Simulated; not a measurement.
# What r²SCAN and CCSD(T) cost for C2H9FSeSi2

C2H9FSeSi2 (SMILES C[SiH2]C[Se][SiH2]F) has 15 atoms, and is taken here as neutral and with spin multiplicity 1. A run at the CCSD(T)/def2-SVP level (155 basis functions) took 37 s, on 4 threads of an Arm Neoverse V1. Every run below took under a minute.

Neighbour distances include: Si–Se 2.25 Å, C–Se 1.97 Å, Si–F 1.63 Å, Si–C 1.87 to 1.90 Å. Single points, computed with an electronic-structure code. Each one ran with 4 threads of an Arm Neoverse V1.

| Method | Basis | Energy (hartree) | Correlation energy (hartree) | Wall time | Notes |
| --- | --- | --- | --- | --- | --- |
| MP2 | def2-TZVPP (351 functions) | −3159.45082 | −1.12903 | 11 s | 22 frozen orbitals |
| CCSD(T) | def2-SVP (155 functions) | −3158.59523 | −0.99964 | 37 s | 22 frozen orbitals |

No cost ratio is given, since the runs differ in settings.

Another geometry was used too. Neighbour distances include: Si–Se 2.25 Å, C–Se 1.98 Å, Si–F 1.60 Å, Si–C 1.89 to 1.91 Å. Single point, computed with an electronic-structure code. Settings: def2-SVP (155 functions); no search from other starts. r²SCAN-D4 took 2.3 s on 4 threads of an Arm Neoverse V1. Result: energy −3161.32793 hartree.

The CCSD(T)/def2-SVP run was launched with `dft run input.yaml --threads 4 --pin off --max-ram 7830MiB --events-out events.jsonl --progress --plain --runs-dir runs`.

Each time is the wall time of a single run on a shared host, where other jobs can slow it. The program was a development build of December 2026, and later builds may differ in speed. Unless noted, its times include a search for a lower state from other starts. Results belong to these settings; their convergence is not shown here.
